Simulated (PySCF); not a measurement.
# C5H10OS: results and run times by method

C5H10OS (SMILES CC=CS(=O)CC) has 17 atoms, and is taken here as neutral and with spin multiplicity 1. An NMR calculation at the PBE0/pcSseg-1 level (176 basis functions) finished in 24 s in PySCF, on 1 thread of an Arm Neoverse V1.

Neighbour distances: S–O 1.46 Å, C–S 1.81 to 1.87 Å, C–C 1.32 to 1.51 Å, C–H 1.08 to 1.09 Å. NMR calculations with field gradients, run with PySCF 2.14.0 (with in-house routines). Settings: density fitting. Each run used 1 thread of an Arm Neoverse V1.
- BP86 (STO-3G, 49 functions; continuum solvent, dimethylsulfoxide; also a triplet excitation): 6.8 s; mean C shielding 172.3 ppm, mean H shielding 30.84 ppm, HOMO–LUMO gap 3.04 eV
- PBE0 (pcSseg-1, 176 functions): 24 s; mean C shielding 115.9 ppm, mean H shielding 29.02 ppm, HOMO–LUMO gap 6.36 eV

No cost ratio is given, since the runs differ in settings.

Each time is the wall time of a single run on a host shared with other jobs, which makes it rough. The results hold for the settings shown, and need not be converged.
